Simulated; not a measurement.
# What PBEsol and r²SCAN cost for FeGa63O96

The system is a supercell of composition FeGa63O96 with a charge of +1 per cell. A run at the r²SCAN level (160 atoms, 1×1×1 shifted k mesh) took 1.7 min, on one NVIDIA GB300 GPU and 8 threads of an Arm Neoverse V2. Every run below took under five minutes.

Cell: 160 atoms, edges of 12.277, 12.189 and 11.621 Å, angles of 90°, 103.7° and 90°, 10.56 Å³ per atom. Single point with forces, populations and analysis of states, computed with an electronic-structure code. Settings: plane waves to 500 eV with PAW; a 1×1×1 shifted k mesh; spin-polarised; symmetry off. r²SCAN took 1.7 min on one NVIDIA GB300 GPU and 8 threads of an Arm Neoverse V2. Result: gap 1.14 eV, net moment 2.00 μB.

Starting cell: 160 atoms, edges of 12.277, 12.189 and 11.621 Å, angles of 90°, 103.7° and 90°, 10.56 Å³ per atom. Its atoms' positions may differ from those above. Relaxation of the atoms, run with an electronic-structure code. Further output: populations. Settings: plane waves to 420 eV with PAW; a 1×1×1 shifted k mesh; spin-polarised; symmetry off. PBEsol took 40 s on one NVIDIA GB300 GPU and 8 threads of an Arm Neoverse V2. Result: gap 0.67 eV, net moment 4.00 μB.

The r²SCAN run was launched with `dft run in.yaml --threads 8 --pin off --max-ram 118750MiB --runs-dir r --events-out ev --progress --plain --backend cuda --devices 0,`.

Times are wall-clock times, each measured once on a host shared with other jobs, which makes it rough. Other jobs may have used the GPU too. The times of the program are those of a development build of December 2026. With spin, its times can include a search for a lower state. Gaps lie between the cell's highest filled and lowest empty level on the k mesh. The results hold for the settings shown, and need not be converged.
